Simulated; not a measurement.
# The cost of calculations on CH3BClFSe

CH3BClFSe has 8 atoms, and is taken here with a charge of +1 and with spin multiplicity 2. A run at the CCSD(T)/def2-SVP level (107 basis functions) took 4.4 min, on 1 thread of an Arm Neoverse V2. Every run below took under five minutes.

Neighbour distances include: C–Se 1.95 Å, B–Se 1.93 Å, B–Cl 1.75 Å, B–F 1.32 Å. Single points, computed with an electronic-structure code. Settings: unrestricted. Each one ran with 1 thread of an Arm Neoverse V2.
- BLYP (def2-SVP, 107 functions): 19 s; energy −3025.56763 hartree
- PBE (def2-SVP, 107 functions): 20 s; energy −3024.84243 hartree
- HF (def2-SVP, 107 functions): 7.8 s; energy −3022.32116 hartree
- B3LYP (6-31G*, 105 functions): 23 s; energy −3025.87578 hartree
- MP2 (def2-SVP, 107 functions; 17 frozen orbitals): 8.7 s; energy −3023.07260 hartree, correlation energy −0.75144 hartree
- CCSD(T) (def2-SVP, 107 functions; 17 frozen orbitals): 4.4 min; energy −3023.13040 hartree, correlation energy −0.80924 hartree

No ratio to PBE/def2-SVP is drawn for B3LYP/6-31G*, MP2/def2-SVP or CCSD(T)/def2-SVP, because of different settings or searches for a lower state. MP2/def2-SVP gives 93 % of the correlation energy of CCSD(T)/def2-SVP.

The CCSD(T)/def2-SVP run was launched with `dft run molecule.yaml --threads 1 --pin off --max-ram 2610MiB --events-out events.jsonl --progress --plain --runs-dir runs`.

Times are wall-clock times, each measured once on a shared host, where other jobs can slow it. The times of the program are those of a development build of December 2026. Unless noted, its times include a search for a lower state from other starts. Results belong to these settings; their convergence is not shown here.
